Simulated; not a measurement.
# Timings for YCuTe2: PBE and r²SCAN

The system is a crystal of composition YCuTe2. A run at the r²SCAN level (8 atoms, 6×4×4 k mesh) finished in 43 s, on 2 threads of an Arm Neoverse V1. Every run below took under a minute.

Cell: 8 atoms, space group Pmmn, edges of 4.431, 5.979 and 8.841 Å, angles of 90°, 29.28 Å³ per atom. Single points with forces and stress, run with an electronic-structure code. Settings: a 6×4×4 k mesh; no spin polarisation. Each one ran with 2 threads of an Arm Neoverse V1.

| Method | Basis | Gap (eV) | Pressure (GPa) | Largest force (eV/Å) | Wall time | Notes |
| --- | --- | --- | --- | --- | --- | --- |
| PBE | PAW, 420 eV | 0.63 | 0.5 | 0.072 | 22 s | also bands on a path |
| r²SCAN | PAW, 500 eV | 0.90 | 0.0 | 0.001 | 43 s |  |

No cost ratio is given, since the runs differ in settings.

The r²SCAN run was launched with `dft run input.yaml --threads 2 --pin off --max-ram 3686MiB --backend cpu --events-out ev --progress --plain --runs-dir out`.

Each time is the wall time of a single run on a shared host, where other jobs can slow it. The times of the program are those of a development build of December 2026. Gaps are read on the k mesh, which can miss the band edges. Results belong to these settings; their convergence is not shown here.
